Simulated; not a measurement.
# Si27C26O: results and run times by method

The system is a supercell of composition Si27C26O with a charge of +1 per cell. A run at the HSE06 level (54 atoms, 1×1×1 shifted k mesh) took 80 s, on 8 threads of an Intel Xeon Platinum 8259CL (Cascade Lake), building on an earlier run. Every run below took under five minutes.

Cell: 54 atoms, edges of 9.291 Å, angles of 60°, 10.50 Å³ per atom. Single points with forces, computed with an electronic-structure code. Settings: spin-polarised; total moment held. Each run used 8 threads of an Intel Xeon Platinum 8259CL (Cascade Lake).

| Method | Basis | k mesh | Gap (eV) | Largest force (eV/Å) | Net moment (μB) | Wall time | Notes |
| --- | --- | --- | --- | --- | --- | --- | --- |
| PBE | PAW (an earlier set), 420 eV | 2×2×2 shifted | 0.13 | 0.013 | 1.00 | 13 s | started from an earlier run; also populations, field gradients and analysis of states |
| r²SCAN | PAW (an earlier set), 500 eV | 2×2×2 shifted | 0.15 | 0.045 | 1.00 | 41 s |  |
| HSE06 | PAW (an earlier set), 420 eV | 1×1×1 shifted | 0.70 | 0.238 | 1.00 | 80 s | started from an earlier run; also populations, field gradients and analysis of states |

No ratio to PBE is drawn for r²SCAN or HSE06, since the runs differ in settings. At one k point in this cell, the results of HSE06 may be off.

The HSE06 run was launched with `dft run input.yaml --threads 8 --pin off --max-ram 18841MiB --backend cpu --events-out ev --progress --plain --runs-dir out`.

Each time is the wall time of a single run on a shared host, where other jobs can slow it. The program was a development build of December 2026, and later builds may differ in speed. With spin, its times can include a search for a lower state. Gaps lie between the cell's highest filled and lowest empty level on the k mesh. The 1×1×1 mesh is coarse, and a denser one would cost more. Results belong to these settings; their convergence is not shown here.
